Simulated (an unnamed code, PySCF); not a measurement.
# The cost of calculations on C4H7N3O

C4H7N3O (SMILES CCOc1nc[nH]n1) has 15 atoms, and is taken here as neutral and with spin multiplicity 1. A run at the CCSD(T)/def2-SVP level (147 basis functions) took 47 s in the unnamed code, on 4 threads of an Arm Neoverse V1.

Neighbour distances include: C–O 1.33 to 1.43 Å, N–N 1.36 Å, C–N 1.32 to 1.36 Å, C–C 1.52 Å. Single points, computed with the unnamed code. Each run used 4 threads of an Arm Neoverse V1.

| Method | Basis | Energy (hartree) | Correlation energy (hartree) | Wall time | Notes |
| --- | --- | --- | --- | --- | --- |
| MP2 | def2-TZVPP (346 functions) | −395.37381 | −1.48918 | 10 s | 8 frozen orbitals |
| CCSD(T) | def2-SVP (147 functions) | −394.73076 | −1.29957 | 47 s | 8 frozen orbitals |

No ratio is drawn from the two times, since the runs differ in settings.

Another geometry was used too. Neighbour distances include: C–O 1.32 to 1.43 Å, N–N 1.35 Å, C–N 1.31 to 1.36 Å, C–C 1.52 Å. NMR calculation, run with PySCF 2.14.0 (with in-house routines). Settings: pcSseg-1 (171 functions); density fitting; continuum solvent, tetrahydrofuran; CAM-B3LYP. Result: mean C shielding 80.5 ppm, mean H shielding 27.22 ppm, HOMO–LUMO gap 9.65 eV.

Another geometry was used too. Neighbour distances include: C–O 1.32 to 1.42 Å, N–N 1.35 Å, C–N 1.31 to 1.36 Å, C–C 1.52 Å. Single point, computed with the unnamed code. Settings: def2-SVP (147 functions); no search from other starts. r²SCAN-D4 took 2.0 s on 4 threads of an Arm Neoverse V1. Result: energy −395.59021 hartree.

The CCSD(T)/def2-SVP run was launched with `dft run input.yaml --threads 4 --pin off --max-ram 7830MiB --events-out events.jsonl --progress --plain --runs-dir runs`.

Times are wall-clock times, each measured once on a host shared with other jobs, which makes it rough. The times of the unnamed code are those of a development build of December 2026. Unless noted, its times include a search for a lower state from other starts. The results hold for the settings shown, and need not be converged.
